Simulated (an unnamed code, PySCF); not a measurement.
# Timings for HfSiH6O7: PBE, CCSD(T) and more

HfSiH6O7 has 15 atoms, and is taken here as neutral and with spin multiplicity 1.

Neighbour distances: Hf–Si 3.34 Å, Hf–O 1.93 to 1.96 Å, Si–O 1.65 Å, O–H 0.95 to 0.97 Å. Single points, computed with the unnamed code. Settings: def2-TZVPP; core potential.

| Method | Energy (hartree) | Dipole (D) | Wall time | Hardware | Notes |
| --- | --- | --- | --- | --- | --- |
| LDA | −863.44320 | 3.31 | 2.3 s | 8 threads, Arm Neoverse V2 | also forces |
| PBE-D4 | −867.78701 | 3.22 | 3.3 s | 8 threads, Arm Neoverse V2 | also forces |
| B97M-V | −868.23120 | 3.24 | 12 s | 8 threads, Arm Neoverse V2 | also forces |
| r²SCAN-D4 | −868.21585 | 3.27 | 7.0 s | 8 threads, Arm Neoverse V2 | also forces |
| B3LYP-D4 | −868.52015 | 3.32 | 6.8 s | 8 threads, Arm Neoverse V2 | also forces |
| PBE0-D4 | −867.77240 | 3.31 | 6.7 s | 8 threads, Arm Neoverse V2 | also forces |
| ωB97M-V | −868.22614 | 3.35 | 16 s | 8 threads, Arm Neoverse V2 | also forces |
| B2PLYP | −867.91871 | – | 9.8 s | 8 threads, Arm Neoverse V2 |  |
| MP2 | −866.84782 | – | 7.7 s | 8 threads, Arm Neoverse V2 |  |
| CCSD(T) | −866.92895 | – | 34 s | 1 × NVIDIA H100 + 2 threads, AMD EPYC 7R13 (Zen 3) |  |

On like hardware and at like settings, r²SCAN-D4 took about 2.1 times as long as PBE-D4, and ωB97M-V about 4.8 times. No ratio to PBE-D4 is drawn for B2PLYP, MP2 or CCSD(T), since the runs differ in hardware or settings.

Another geometry was used too. Neighbour distances: Hf–Si 3.33 Å, Hf–O 1.93 to 1.96 Å, Si–O 1.65 Å, O–H 0.95 to 0.97 Å. Single points, computed with PySCF 2.14.0. Settings: density fitting; core potential. Hardware for each run: 4 threads of an Intel Xeon 6975P-C (Granite Rapids).

| Method | Basis | Energy (hartree) | Correlation energy (hartree) | HOMO–LUMO gap (eV) | Dipole (D) | Notes |
| --- | --- | --- | --- | --- | --- | --- |
| PBE-D4 | def2-TZVPP (399 functions) | −867.78714 | – | 5.67 | 3.15 |  |
| r²SCAN-D4 | def2-TZVPP (399 functions) | −868.21597 | – | 6.59 | 3.20 |  |
| B3LYP-D4 | def2-TZVPP (399 functions) | −868.52018 | – | 7.54 | 3.24 |  |
| B2PLYP | def2-TZVPP (399 functions) | −867.91858 | – | – | – | 12 frozen orbitals |
| MP2 | def2-TZVPP (399 functions) | −866.84740 | −2.11617 | – | – | 12 frozen orbitals |
| CCSD(T) | def2-SVP (178 functions) | −865.60269 | −1.68421 | – | – | 12 frozen orbitals |

The CCSD(T)/def2-SVP run was launched with `python input.py`.

Each time is the wall time of a single run on a host shared with other jobs, which makes it rough. Other jobs may have used the GPU too. The times of the unnamed code are those of a development build of December 2026. Unless noted, its times include a search for a lower state from other starts. Results belong to these settings; their convergence is not shown here.
